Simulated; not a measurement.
# C18H14S: results and run times by method

C18H14S (SMILES Sc1ccc(-c2ccc(-c3ccccc3)cc2)cc1) has 33 atoms, and is taken here as neutral and with spin multiplicity 3, which need not be its ground state. A run at the PBE0-D4/def2-TZVP level (679 basis functions) took 13 s, on one NVIDIA H100 GPU and 2 threads of an AMD EPYC 7R13 (Zen 3).

Neighbour distances: C–S 1.77 Å, C–C 1.39 to 1.48 Å, S–H 1.35 Å, C–H 1.09 Å. Single points, computed with an electronic-structure code. Settings: unrestricted; no search from other starts; density fitting. Each one ran with one NVIDIA H100 GPU and 2 threads of an AMD EPYC 7R13 (Zen 3).

| Method | Basis | Energy (hartree) | Wall time | Notes |
| --- | --- | --- | --- | --- |
| PBE-D4 | def2-TZVP (679 functions) | −1091.67725 | 7.5 s | started from an earlier run |
| revPBE | pcseg-2 (770 functions) | −1092.44390 | 6.5 s |  |
| PBE0-D4 | def2-TZVP (679 functions) | −1091.75464 | 13 s |  |

No ratio to PBE-D4/def2-TZVP is drawn for PBE0-D4/def2-TZVP, since the runs differ in settings.

The PBE0-D4/def2-TZVP run was launched with `dft run in.yaml --threads 2 --pin off --events-out ev --progress --plain --max-ram 22528MiB --backend cuda --devices 0, --max-vram 18GiB`.

Each time is the wall time of a single run on a shared host, where other jobs can slow it. Other jobs may have used the GPU too. The times of the program are those of a development build of December 2026. Results belong to these settings; their convergence is not shown here.
